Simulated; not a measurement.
# What PBE and PBE0 cost for Mg4H14S4

Mg4H14S4 has 22 atoms, and is taken here as neutral and with spin multiplicity 3, which need not be its ground state. A run at the PBE0-D4/def2-SVP level (214 basis functions) needed 40 s, on 4 threads of an Arm Neoverse V2. Every run below took under a minute.

Neighbour distances: Mg–S 2.56 to 2.91 Å, Mg–Mg 3.14 to 3.43 Å, S–H 1.35 to 1.36 Å, Mg–H 1.71 to 1.93 Å. Single points, run with an electronic-structure code. Settings: def2-SVP (214 functions); unrestricted; no search from other starts. Each run used 4 threads of an Arm Neoverse V2.
- PBE-D4 (started from an earlier run): 31 s; energy −2399.37964 hartree
- PBE0-D4: 40 s; energy −2399.58002 hartree

No ratio is drawn from the two times, since the runs differ in settings.

The PBE0-D4 run was launched with `dft run in.yaml --threads 4 --pin off --events-out ev --progress --plain --max-ram 4787MiB`.

Times are wall-clock times, each measured once on a shared host, where other jobs can slow it. The program was a development build of December 2026, and later builds may differ in speed. Results belong to these settings; their convergence is not shown here.
